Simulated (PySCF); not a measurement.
# The cost of calculations on C12H19OP

C12H19OP (SMILES CC(C)P(=O)(c1ccccc1)C(C)C) has 33 atoms, and is taken here as neutral and with spin multiplicity 1. An NMR calculation at the PBE0/pcSseg-1 level (340 basis functions) finished in 2.6 min in PySCF, on 1 thread of an Arm Neoverse V1. Every run below took under five minutes.

Neighbour distances: P–O 1.51 Å, C–P 1.82 to 1.84 Å, C–C 1.39 to 1.53 Å, C–H 1.09 to 1.10 Å. NMR calculations, computed with PySCF 2.14.0 (with in-house routines). Settings: pcSseg-1 (340 functions); density fitting. Each one ran with 1 thread of an Arm Neoverse V1.

| Method | Mean C shielding (ppm) | Mean H shielding (ppm) | HOMO–LUMO gap (eV) | Wall time | Notes |
| --- | --- | --- | --- | --- | --- |
| CAM-B3LYP | 102.5 | 28.46 | 8.79 | 3.5 min |  |
| PBE0 | 106.3 | 28.38 | 6.35 | 2.6 min | also field gradients |

No cost ratio is given, since the runs differ in settings.

Each time is the wall time of a single run on a shared host, where other jobs can slow it. The results hold for the settings shown, and need not be converged.
